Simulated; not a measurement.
# Timings for Li2Sn3: PBE, CCSD(T) and more

Li2Sn3 has 5 atoms, and is taken here with a charge of −1 and with spin multiplicity 2. A run at the CCSD(T)/def2-SVPD level (120 basis functions) took 88 s, on 4 threads of an Arm Neoverse V2, building on an earlier run. Every run below took under five minutes.

Neighbour distances: Sn–Sn 2.81 to 2.95 Å, Li–Sn 2.90 to 2.91 Å, Li–Li 2.60 Å. Single points, run with an electronic-structure code. Settings: unrestricted; no search from other starts; core potential; started from an earlier run. Hardware for each run: 4 threads of an Arm Neoverse V2.

| Method | Basis | Energy (hartree) | Correlation energy (hartree) | Wall time | Notes |
| --- | --- | --- | --- | --- | --- |
| PBE-D4 | def2-TZVPD (202 functions) | −658.07139 | – | 6.0 s | also forces |
| r²SCAN-D4 | def2-TZVPD (202 functions) | −658.33955 | – | 16 s |  |
| HF | def2-TZVPD (202 functions) | −655.07334 | – | 16 s |  |
| PBE0-D4 | def2-TZVPD (202 functions) | −658.09455 | – | 10 s |  |
| ωB97X-V | def2-TZVPD (202 functions) | −657.99857 | – | 58 s |  |
| PBE-QIDH | def2-TZVPD (202 functions) | −657.50143 | – | 19 s | 12 frozen orbitals |
| MP2 | def2-TZVPD (202 functions) | −656.12223 | −1.04887 | 13 s | 12 frozen orbitals |
| CCSD(T) | def2-SVPD (120 functions) | −655.43731 | −0.39013 | 88 s | 12 frozen orbitals |

No ratio to PBE-D4/def2-TZVPD is drawn for the higher levels, since the runs differ in settings. The highest filled level lies above zero in at least one run, where the extra charge is then held only by the finite basis. ⟨S²⟩ of the unrestricted determinant reaches 1.02, against 0.75 for a pure spin state.

The CCSD(T)/def2-SVPD run was launched with `dft run in.yaml --threads 4 --pin off --events-out ev --progress --plain --max-ram 4787MiB`.

Times are wall-clock times, each measured once on a host shared with other jobs, which makes it rough. The program was a development build of December 2026, and later builds may differ in speed. The results hold for the settings shown, and need not be converged.
